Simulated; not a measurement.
# What PBE and CCSD(T) cost for B2H2O

B2H2O has 5 atoms, and is taken here as neutral and with spin multiplicity 1. A run at the CCSD(T)/def2-TZVPP level (121 basis functions) took 4.0 s, on 2 threads of an Arm Neoverse V2. Every run below took under ten seconds.

Neighbour distances: B–O 1.29 to 1.37 Å, B–H 1.19 Å. Single points, run with an electronic-structure code. Settings: def2-TZVPP (121 functions). Each one ran with 2 threads of an Arm Neoverse V2.

| Method | Energy (hartree) | Correlation energy (hartree) | HOMO–LUMO gap (eV) | Wall time | Notes |
| --- | --- | --- | --- | --- | --- |
| PBE-D4 | −125.98207 | – | – | 0.65 s |  |
| r²SCAN-D4 | −126.07549 | – | – | 1.4 s |  |
| B3LYP-D4 | −126.17228 | – | – | 0.80 s |  |
| PBE0-D4 | −125.99537 | – | 4.82 | 0.75 s |  |
| ωB97M-V | −126.11272 | – | – | 2.6 s |  |
| CCSD(T) | −125.89087 | −0.43920 | – | 4.0 s | 3 frozen orbitals |

With matching settings and hardware, ωB97M-V took about 1.8 times as long as r²SCAN-D4, and CCSD(T) about 2.8 times. No ratio to r²SCAN-D4 is drawn for B3LYP-D4 or PBE0-D4, because of a very short run.

The CCSD(T) run was launched with `dft run in.yaml --threads 2 --pin off --events-out ev --progress --plain --max-ram 4352MiB`.

Times are wall-clock times, each measured once on a shared host, where other jobs can slow it. The program was a development build of December 2026, and later builds may differ in speed. Unless noted, its times include a search for a lower state from other starts. Results belong to these settings; their convergence is not shown here.
